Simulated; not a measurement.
# What HF and r²SCAN cost for CH6AsB

CH6AsB (SMILES B[CH][AsH3+]) has 9 atoms, and is taken here with a charge of +1 and with spin multiplicity 2. A run at the r²SCAN-D4/def2-SVP level (90 basis functions) needed 2.2 s, on 2 threads of an Intel Xeon Platinum 8259CL (Cascade Lake). Every run below took under ten seconds.

Neighbour distances include: C–As 1.91 Å, B–C 1.49 Å, As–H 1.47 to 1.48 Å, C–H 1.09 Å. Single points, computed with an electronic-structure code. Settings: unrestricted. Hardware for each run: 2 threads of an Intel Xeon Platinum 8259CL (Cascade Lake).

| Method | Basis | Energy (hartree) | Wall time | Notes |
| --- | --- | --- | --- | --- |
| r²SCAN-D4 | def2-SVP (90 functions) | −2301.67947 | 2.2 s | no search from other starts |
| HF | STO-3G (34 functions) | −2274.30565 | 0.26 s |  |

No cost ratio is given, since the runs differ in settings.

The r²SCAN-D4/def2-SVP run was launched with `dft run input.yaml --threads 2 --pin off --max-ram 4350MiB --events-out events.jsonl --progress --plain --runs-dir runs`.

Times are wall-clock times, each measured once on a shared host, where other jobs can slow it. The program was a development build of December 2026, and later builds may differ in speed. Unless noted, its times include a search for a lower state from other starts. Results belong to these settings; their convergence is not shown here.
